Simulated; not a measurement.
# What HF and r²SCAN cost for C2H9GaS

C2H9GaS (SMILES CC[SH+][GaH3-]) has 13 atoms, and is taken here as neutral and with spin multiplicity 1. A run at the r²SCAN-D4/def2-SVP level (123 basis functions) took 4.5 s, on 2 threads of an Arm Neoverse N1.

Neighbour distances include: Ga–S 2.49 Å, C–S 1.84 Å, C–C 1.51 Å, Ga–H 1.54 to 1.56 Å. Single points, run with an electronic-structure code. Each run used 2 threads of an Arm Neoverse N1.
- r²SCAN-D4 (def2-SVP, 123 functions; no search from other starts): 4.5 s; energy −2404.13538 hartree, HOMO–LUMO gap 5.98 eV
- HF (STO-3G, 46 functions): 0.44 s; energy −2374.10426 hartree

No ratio is drawn from the two times, since the runs differ in settings.

The r²SCAN-D4/def2-SVP run was launched with `dft run input.yaml --threads 2 --pin off --max-ram 5220MiB --events-out events.jsonl --progress --plain --runs-dir runs`.

Each time is the wall time of a single run on a shared host, where other jobs can slow it. The times of the program are those of a development build of December 2026. Unless noted, its times include a search for a lower state from other starts. The results hold for the settings shown, and need not be converged.
